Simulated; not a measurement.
# C2FLi at 3 levels of theory: results, times and hardware

C2FLi (SMILES [Li][C]#CF) has 4 atoms, and is taken here as neutral and with spin multiplicity 1. A run at the CCSD(T)/def2-TZVPP level (112 basis functions) took 4.8 s, on 1 thread of an Arm Neoverse V2. Every run below took under ten seconds.

Neighbour distances: C–F 1.29 Å, C–C 1.23 Å, Li–C 1.87 Å. Single points, run with an electronic-structure code. Each one ran with 1 thread of an Arm Neoverse V2.

| Method | Basis | Energy (hartree) | Correlation energy (hartree) | HOMO–LUMO gap (eV) | Dipole (D) | Wall time | Notes |
| --- | --- | --- | --- | --- | --- | --- | --- |
| PBE0 | def2-TZVPD (131 functions) | −183.34274 | – | 5.06 | 6.59 | 3.0 s | also forces |
| CCSD(T) | def2-TZVPP (112 functions) | −183.21959 | −0.61755 | – | – | 4.8 s | 3 frozen orbitals |

No ratio is drawn from the two times, since the runs differ in settings.

Another geometry was used too. Neighbour distances: C–F 1.31 Å, C–C 1.21 Å, Li–C 1.84 Å. Single point, run with an electronic-structure code. Settings: def2-SVP (51 functions); no search from other starts. r²SCAN-D4 took 1.2 s on 1 thread of an Arm Neoverse V2. Result: energy −183.24017 hartree, HOMO–LUMO gap 4.52 eV.

The CCSD(T)/def2-TZVPP run was launched with `dft run input.yaml --threads 1 --pin off --max-ram 2610MiB --events-out events.jsonl --progress --plain --runs-dir runs`.

Each time is the wall time of a single run on a host shared with other jobs, which makes it rough. The program was a development build of December 2026, and later builds may differ in speed. Unless noted, its times include a search for a lower state from other starts. Results belong to these settings; their convergence is not shown here.
